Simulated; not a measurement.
# Timings for Li9N3: PBE, B2PLYP and more

Li9N3 has 12 atoms, and is taken here with a charge of −1 and with spin multiplicity 2. A run at the B2PLYP/def2-TZVPD level (264 basis functions) finished in 28 s, on 4 threads of an Arm Neoverse V2, building on an earlier run. Every run below took under a minute.

Neighbour distances: N–N 1.13 Å, Li–N 1.86 to 2.10 Å, Li–Li 2.46 to 3.14 Å. Single points, run with an electronic-structure code. Settings: def2-TZVPD (264 functions); unrestricted; no search from other starts. Each run used 4 threads of an Arm Neoverse V2.
- PBE-D4 (started from an earlier run): 34 s; energy −231.76925 hartree
- PBE0-D4: 35 s; energy −231.77732 hartree
- B2PLYP (3 frozen orbitals; started from an earlier run): 28 s; energy −231.94161 hartree

No ratio to PBE-D4 is drawn for PBE0-D4 or B2PLYP, because of different settings or a start from an earlier run. The highest filled level lies above zero in at least one run, where the extra charge is then held only by the finite basis. ⟨S²⟩ of the unrestricted determinant reaches 1.72, against 0.75 for a pure spin state.

The B2PLYP run was launched with `dft run in.yaml --threads 4 --pin off --events-out ev --progress --plain --max-ram 4787MiB`.

Each time is the wall time of a single run on a shared host, where other jobs can slow it. The times of the program are those of a development build of December 2026. Results belong to these settings; their convergence is not shown here.
